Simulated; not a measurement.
# Timings for C4H4F4Si: r²SCAN, CCSD(T) and more

C4H4F4Si (SMILES FC1([Si](F)(F)F)C2CC21) has 13 atoms, and is taken here as neutral and with spin multiplicity 1. A run at the CCSD(T)/def2-SVP level (150 basis functions) finished in 60 s, on 4 threads of an Arm Neoverse V1. Every run below took under five minutes.

Neighbour distances include: Si–F 1.60 to 1.61 Å, Si–C 1.86 Å, C–F 1.39 Å, C–C 1.48 to 1.50 Å. Single points, run with an electronic-structure code. Each run used 4 threads of an Arm Neoverse V1.
- MP2 (def2-TZVPP, 346 functions; 13 frozen orbitals): 11 s; energy −842.61873 hartree, correlation energy −1.75166 hartree
- CCSD(T) (def2-SVP, 150 functions; 13 frozen orbitals): 60 s; energy −841.49890 hartree, correlation energy −1.43099 hartree

No ratio is drawn from the two times, since the runs differ in settings.

Another geometry was used too. Neighbour distances include: Si–F 1.58 to 1.59 Å, Si–C 1.88 Å, C–F 1.39 Å, C–C 1.49 to 1.50 Å. Single point, run with an electronic-structure code. Settings: def2-SVP (150 functions); no search from other starts. r²SCAN-D4 took 2.6 s on 4 threads of an Arm Neoverse V1. Result: energy −843.01044 hartree.

The CCSD(T)/def2-SVP run was launched with `dft run input.yaml --threads 4 --pin off --max-ram 7830MiB --events-out events.jsonl --progress --plain --runs-dir runs`.

Each time is the wall time of a single run on a shared host, where other jobs can slow it. The times of the program are those of a development build of December 2026. Unless noted, its times include a search for a lower state from other starts. The results hold for the settings shown, and need not be converged.
